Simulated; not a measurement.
# The cost of calculations on AuF2

AuF2 has 3 atoms, and is taken here as neutral and with spin multiplicity 2. A run at the CCSD(T)/def2-TZVPPD level (139 basis functions) finished in 35 s, on 4 threads of an Arm Neoverse V2, building on an earlier run. Every run below took under a minute.

Neighbour distances: Au–F 2.00 Å. Single points, run with an electronic-structure code. Settings: unrestricted; core potential. Each run used 4 threads of an Arm Neoverse V2.
- PBE-D4 (def2-TZVPD, 123 functions; no search from other starts; started from an earlier run): 4.7 s; energy −335.32348 hartree
- r²SCAN-D4 (def2-TZVPD, 123 functions; no search from other starts; started from an earlier run): 8.0 s; energy −335.43548 hartree
- PBE0-D4 (def2-TZVPD, 123 functions): 18 s; energy −335.24818 hartree
- CCSD(T) (def2-TZVPPD, 139 functions; 2 frozen orbitals; no search from other starts; started from an earlier run): 35 s; energy −334.80366 hartree, correlation energy −1.10649 hartree

No ratio to PBE-D4/def2-TZVPD is drawn for r²SCAN-D4/def2-TZVPD, PBE0-D4/def2-TZVPD or CCSD(T)/def2-TZVPPD, because of different settings or a start from an earlier run.

The CCSD(T)/def2-TZVPPD run was launched with `dft run in.yaml --threads 4 --pin off --events-out ev --progress --plain --max-ram 3916MiB`.

Times are wall-clock times, each measured once on a host shared with other jobs, which makes it rough. The times of the program are those of a development build of December 2026. Unless noted, its times include a search for a lower state from other starts. Results belong to these settings; their convergence is not shown here.
